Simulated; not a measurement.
# What HF and r²SCAN cost for SnGeNH5F

SnGeNH5F has 9 atoms, and is taken here with a charge of +1 and with spin multiplicity 1. A run at the r²SCAN-D4/def2-SVP level (111 basis functions) needed 1.5 s, on 2 threads of an Intel Xeon Platinum 8375C (Ice Lake). Every run below took under ten seconds.

Neighbour distances: Ge–F 1.91 Å, N–H 1.02 to 1.03 Å. No bond of normal length joins its 5 pieces, which come within 2.01 Å. Single points, run with an electronic-structure code. Hardware for each run: 2 threads of an Intel Xeon Platinum 8375C (Ice Lake).
- r²SCAN-D4 (def2-SVP, 111 functions; no search from other starts; core potential): 1.5 s; energy −2448.26612 hartree, HOMO–LUMO gap 2.50 eV
- HF (STO-3G, 60 functions): 0.66 s; energy −8169.38347 hartree

No ratio is drawn from the two times, since the runs differ in settings.

The r²SCAN-D4/def2-SVP run was launched with `dft run input.yaml --threads 2 --pin off --max-ram 4350MiB --events-out events.jsonl --progress --plain --runs-dir runs`.

Times are wall-clock times, each measured once on a host shared with other jobs, which makes it rough. The times of the program are those of a development build of December 2026. Unless noted, its times include a search for a lower state from other starts. The results hold for the settings shown, and need not be converged.
